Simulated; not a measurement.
# C2H3BeF3: results and run times by method

C2H3BeF3 has 9 atoms, and is taken here with a charge of −1 and with spin multiplicity 2. A run at the PBE0-D4/def2-TZVPD level (243 basis functions) needed 27 s, on 4 threads of an Arm Neoverse V2, building on an earlier run.

Neighbour distances: C–F 1.35 Å, Be–C 1.66 to 1.74 Å, C–H 1.10 Å. Single points, run with an electronic-structure code. Settings: def2-TZVPD (243 functions); unrestricted; no search from other starts; started from an earlier run. Hardware for each run: 4 threads of an Arm Neoverse V2.
- PBE-D4: 12 s; energy −392.03553 hartree
- r²SCAN-D4: 28 s; energy −392.26496 hartree
- PBE0-D4: 27 s; energy −392.04135 hartree

No ratio to PBE-D4 is drawn for r²SCAN-D4 or PBE0-D4, because of a start from an earlier run. The highest filled level lies above zero in at least one run, where the extra charge is then held only by the finite basis.

The PBE0-D4 run was launched with `dft run in.yaml --threads 4 --pin off --events-out ev --progress --plain --max-ram 3916MiB`.

Each time is the wall time of a single run on a shared host, where other jobs can slow it. The program was a development build of December 2026, and later builds may differ in speed. Results belong to these settings; their convergence is not shown here.
